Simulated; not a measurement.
# C3H3F2Li: results and run times by method

C3H3F2Li has 9 atoms, and is taken here as neutral and with spin multiplicity 1. A run at the r²SCAN-D4/def2-SVP level (94 basis functions) took 1.9 s, on 2 threads of an Arm Neoverse V1. Every run below took under ten seconds.

Neighbour distances include: C–F 1.46 to 1.48 Å, C–C 1.33 to 1.46 Å, Li–F 1.73 to 1.75 Å, Li–C 2.15 Å. Single points, run with an electronic-structure code. Each run used 2 threads of an Arm Neoverse V1.
- r²SCAN-D4 (def2-SVP, 94 functions; no search from other starts): 1.9 s; energy −322.86761 hartree
- HF (STO-3G, 33 functions): 0.14 s; energy −317.31422 hartree

No ratio is drawn from the two times, since the runs differ in settings.

The r²SCAN-D4/def2-SVP run was launched with `dft run input.yaml --threads 2 --pin off --max-ram 4350MiB --events-out events.jsonl --progress --plain --runs-dir runs`.

Each time is the wall time of a single run on a shared host, where other jobs can slow it. The program was a development build of December 2026, and later builds may differ in speed. Unless noted, its times include a search for a lower state from other starts. The results hold for the settings shown, and need not be converged.
